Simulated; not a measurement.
# How long does RPA@PBE take for Re4?

Re4 has 4 atoms, and is taken here as neutral and with spin multiplicity 3, which need not be its ground state. A run at the RPA@PBE/def2-TZVP level (160 basis functions) needed 20 s, on 2 threads of an Intel Xeon Platinum 8375C (Ice Lake), building on an earlier run. Every run below took under five minutes.

Neighbour distances: Re–Re 2.27 to 3.46 Å. Single points, run with an electronic-structure code. Settings: def2-TZVP (160 functions); unrestricted; no search from other starts; core potential; started from an earlier run. Each run used 2 threads of an Intel Xeon Platinum 8375C (Ice Lake).

| Method | Energy (hartree) | Correlation energy (hartree) | Wall time | Notes |
| --- | --- | --- | --- | --- |
| PBE-D4 | −313.29851 | – | 17 s |  |
| r²SCAN-D4 | −313.21398 | – | 57 s |  |
| HF | −309.91499 | – | 28 s |  |
| B3LYP-D4 | −313.13476 | – | 47 s |  |
| CAM-B3LYP-D4 | −312.72262 | – | 48 s |  |
| PBE0-D4 | −312.97786 | – | 67 s |  |
| PBE-QIDH | −312.36955 | – | 79 s | no frozen orbitals |
| RPA@PBE | −311.99248 | −2.46904 | 20 s | no frozen orbitals |

No ratio to PBE-D4 is drawn for the higher levels, because of a start from an earlier run. ⟨S²⟩ of the unrestricted determinant reaches 8.56, against 2.00 for a pure spin state.

The RPA@PBE run was launched with `dft run in.yaml --threads 2 --pin off --events-out ev --progress --plain --max-ram 4352MiB`.

Times are wall-clock times, each measured once on a shared host, where other jobs can slow it. The program was a development build of December 2026, and later builds may differ in speed. Results belong to these settings; their convergence is not shown here.
